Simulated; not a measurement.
C2H8B2OSi: results and run times by method

C2H8B2OSi (SMILES BC1([SiH2]C)BO1) has 14 atoms, and is taken here as neutral and with spin multiplicity 1. A run at the CCSD(T)/def2-TZVPP level (309 basis functions) took 16 min, on 4 threads of an Arm Neoverse V2.

Neighbour distances include: Si–C 1.87 to 1.88 Å, C–O 1.57 Å, B–O 1.31 Å, B–C 1.50 to 1.55 Å. Single points, computed with an electronic-structure code. Each one ran with 4 threads of an Arm Neoverse V2.

Method     Basis                       Energy (hartree)  Correlation energy (hartree)  HOMO–LUMO gap (eV)  Dipole (D)  Wall time  Notes
PBE-D4     def2-TZVPP (309 functions)  −495.09108        –                             4.39                1.80        3.2 s      also forces
r²SCAN-D4  def2-TZVPP (309 functions)  −495.36703        –                             4.96                1.87        5.5 s      also forces
B3LYP-D4   def2-TZVPP (309 functions)  −495.56832        –                             6.21                1.91        6.5 s      also forces
PBE0-D4    def2-TZVPP (309 functions)  −495.14369        –                             6.62                –           3.6 s
ωB97X-V    def2-TZVPP (309 functions)  −495.40954        –                             11.11               –           9.5 s
B2PLYP     def2-TZVPP (309 functions)  −495.21322        –                             –                   –           9.0 s      10 frozen orbitals
MP2        def2-QZVPP (595 functions)  −494.60459        −0.95710                      –                   –           36 s       10 frozen orbitals
CCSD(T)    def2-TZVPP (309 functions)  −494.61849        −0.98970                      –                   –           16 min     10 frozen orbitals

On like hardware and at like settings, r²SCAN-D4/def2-TZVPP took about 1.7 times as long as PBE-D4/def2-TZVPP, and B3LYP-D4/def2-TZVPP about 2.0 times. No ratio to PBE-D4/def2-TZVPP is drawn for the other higher levels, since the runs differ in settings.

The CCSD(T)/def2-TZVPP run was launched with:
    dft run in.yaml --threads 4 --pin off --events-out ev --progress --plain --max-ram 10444MiB

Each time is the wall time of a single run on a host shared with other jobs, which makes it rough. The times of the program are those of a development build of December 2026. Unless noted, its times include a search for a lower state from other starts. The results hold for the settings shown, and need not be converged.
